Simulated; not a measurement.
# The cost of calculations on CH8AlNO

CH8AlNO has 12 atoms, and is taken here as neutral and with spin multiplicity 1. A run at the CCSD(T)/def2-TZVPP level (247 basis functions) finished in 62 s, on 4 threads of a virtual AMD Turin. Every run below took under five minutes.

Neighbour distances include: Al–O 1.90 Å, Al–N 1.91 Å, C–O 1.41 Å, Al–H 1.59 Å. The geometry comes from a search for a transition state. Single points, run with an electronic-structure code. Hardware for each run: 4 threads of a virtual AMD Turin.

| Method | Basis | Energy (hartree) | Correlation energy (hartree) | HOMO–LUMO gap (eV) | Wall time | Notes |
| --- | --- | --- | --- | --- | --- | --- |
| LDA | def2-TZVPP (247 functions) | −412.97828 | – | – | 0.91 s |  |
| PBE-D4 | def2-TZVPP (247 functions) | −415.09216 | – | – | 1.6 s |  |
| B97M-V | def2-TZVPP (247 functions) | −415.34808 | – | – | 4.8 s |  |
| r²SCAN-D4 | def2-TZVPP (247 functions) | −415.31619 | – | – | 2.2 s |  |
| HF | STO-3G (32 functions) | −408.68088 | – | – | 0.20 s |  |
| B3LYP-D4 | def2-TZVPP (247 functions) | −415.48210 | – | – | 1.6 s |  |
| PBE0-D4 | def2-TZVPP (247 functions) | −415.12743 | – | 8.12 | 1.9 s |  |
| ωB97M-V | def2-TZVPP (247 functions) | −415.33542 | – | – | 4.0 s |  |
| PBE-QIDH | def2-TZVPP (247 functions) | −415.01349 | – | – | 3.5 s | 8 frozen orbitals |
| MP2 | def2-QZVPP (481 functions) | −414.67938 | −0.80694 | – | 15 s | 8 frozen orbitals |
| RPA@PBE | def2-TZVPP (247 functions) | −415.05864 | −1.25131 | – | 4.0 s | 8 frozen orbitals |
| CCSD(T) | def2-TZVPP (247 functions) | −414.67577 | −0.81930 | – | 62 s | 8 frozen orbitals |

At the same numerical settings on the same kind of machine, PBE-QIDH/def2-TZVPP took about 2.2 times as long as PBE-D4/def2-TZVPP, RPA@PBE/def2-TZVPP about 2.5 times and CCSD(T)/def2-TZVPP about 38 times. No ratio to PBE-D4/def2-TZVPP is drawn for MP2/def2-QZVPP, since the runs differ in settings.

The CCSD(T)/def2-TZVPP run was launched with `dft run in.yaml --threads 4 --pin off --events-out ev --progress --plain --max-ram 9574MiB`.

Times are wall-clock times, each measured once on a host shared with other jobs, which makes it rough. The times of the program are those of a development build of December 2026. Unless noted, its times include a search for a lower state from other starts. The results hold for the settings shown, and need not be converged.
